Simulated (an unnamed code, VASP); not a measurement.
# ScOs3 at 2 levels of theory: results, times and hardware

The system is a crystal of composition ScOs3. A relaxation of cell and atoms at the r²SCAN level (4 atoms, 9×9×9 k mesh) needed 13 min in VASP, with 1 MPI rank on an AMD EPYC (Zen 5).

Starting cell: 4 atoms, space group Pm-3m, edges of 3.982 Å, angles of 90°, 15.78 Å³ per atom. Relaxation of cell and atoms, computed with VASP 6.6.1. Settings: plane waves to 660 eV with PAW (Os, Sc_sv); a 9×9×9 k mesh; no spin polarisation. r²SCAN took 13 min with 1 MPI rank on an AMD EPYC (Zen 5). Result: relaxed volume 15.21 Å³/atom, no gap.

The time of r²SCAN includes a first relaxation with PBE, which took 2.1 min.

Starting cell: 4 atoms, space group Pm-3m, edges of 3.995 Å, angles of 90°, 15.94 Å³ per atom. Relaxation of cell and atoms, run with the unnamed code. Settings: plane waves to 420 eV with PAW; a 4×4×4 k mesh; no spin polarisation. PBE result: relaxed volume 15.40 Å³/atom, no gap.

Each step of the r²SCAN run was launched with `mpirun -np 1 vasp_std > vasp.out`.

Times are wall-clock times, each measured once on a host shared with other jobs, which makes it rough. Results belong to these settings; their convergence is not shown here.
